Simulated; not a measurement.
# Sr3O2: results and run times by method

Sr3O2 has 5 atoms, and is taken here with a charge of −1 and with spin multiplicity 2. A run at the PBE0-D4/def2-TZVPD level (179 basis functions) needed 5.5 s, on 4 threads of an AMD EPYC 9R45 (Zen 5). Every run below took under ten seconds.

Neighbour distances: Sr–Sr 3.34 to 3.97 Å, Sr–O 2.16 to 2.29 Å. Single points, computed with an electronic-structure code. Settings: def2-TZVPD (179 functions); unrestricted; no search from other starts; core potential. Each one ran with 4 threads of an AMD EPYC 9R45 (Zen 5).

| Method | Energy (hartree) | Wall time | Notes |
| --- | --- | --- | --- |
| PBE-D4 | −242.70530 | 3.0 s | started from an earlier run |
| r²SCAN-D4 | −242.81535 | 4.0 s | started from an earlier run |
| PBE0-D4 | −242.65882 | 5.5 s |  |

No ratio to PBE-D4 is drawn for r²SCAN-D4 or PBE0-D4, because of different settings or a start from an earlier run. The highest filled level lies above zero in at least one run, where the extra charge is then held only by the finite basis. ⟨S²⟩ of the unrestricted determinant reaches 1.12, against 0.75 for a pure spin state.

The PBE0-D4 run was launched with `dft run in.yaml --threads 4 --pin off --events-out ev --progress --plain --max-ram 4787MiB`.

Each time is the wall time of a single run on a shared host, where other jobs can slow it. The times of the program are those of a development build of December 2026. The results hold for the settings shown, and need not be converged.
